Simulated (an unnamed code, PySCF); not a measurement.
# C5H3NOS at 4 levels of theory: results, times and hardware

C5H3NOS (SMILES N#Cc1cc(S)co1) has 11 atoms, and is taken here as neutral and with spin multiplicity 1. A run at the CCSD(T)/def2-SVP level (131 basis functions) finished in 32 s in the unnamed code, on 2 threads of an Intel Xeon at 2.7 GHz.

Neighbour distances include: C–S 1.77 Å, C–O 1.35 to 1.37 Å, C–N 1.18 Å, C–C 1.38 to 1.43 Å. Single points, run with the unnamed code. Each run used 2 threads of an Intel Xeon at 2.7 GHz.
- MP2 (def2-TZVPP, 301 functions; 12 frozen orbitals): 16 s; energy −719.37352 hartree, correlation energy −1.36850 hartree
- CCSD(T) (def2-SVP, 131 functions; 12 frozen orbitals): 32 s; energy −718.69169 hartree, correlation energy −1.19208 hartree

No ratio is drawn from the two times, since the runs differ in settings.

Another geometry was used too. Neighbour distances include: C–S 1.75 Å, C–O 1.34 to 1.35 Å, C–N 1.15 Å, C–C 1.37 to 1.41 Å. NMR calculation with field gradients and fields on a grid, run with PySCF 2.14.0 (with in-house routines). Settings: pcSseg-1 (158 functions); density fitting; PBE0. Result: mean C shielding 56.2 ppm, mean H shielding 25.77 ppm, HOMO–LUMO gap 5.32 eV.

Neighbour distances include: C–S 1.75 Å, C–O 1.34 to 1.35 Å, C–N 1.15 Å, C–C 1.37 to 1.41 Å. Single point, run with the unnamed code. Settings: def2-SVP (131 functions); no search from other starts. r²SCAN-D4 took 2.3 s on 2 threads of an Intel Xeon at 2.7 GHz. Result: energy −719.88519 hartree, HOMO–LUMO gap 3.71 eV.

The CCSD(T)/def2-SVP run was launched with `dft run input.yaml --threads 2 --pin off --max-ram 5220MiB --events-out events.jsonl --progress --plain --runs-dir runs`.

Times are wall-clock times, each measured once on a host shared with other jobs, which makes it rough. The unnamed code was a development build of December 2026, and later builds may differ in speed. Unless noted, its times include a search for a lower state from other starts. Results belong to these settings; their convergence is not shown here.
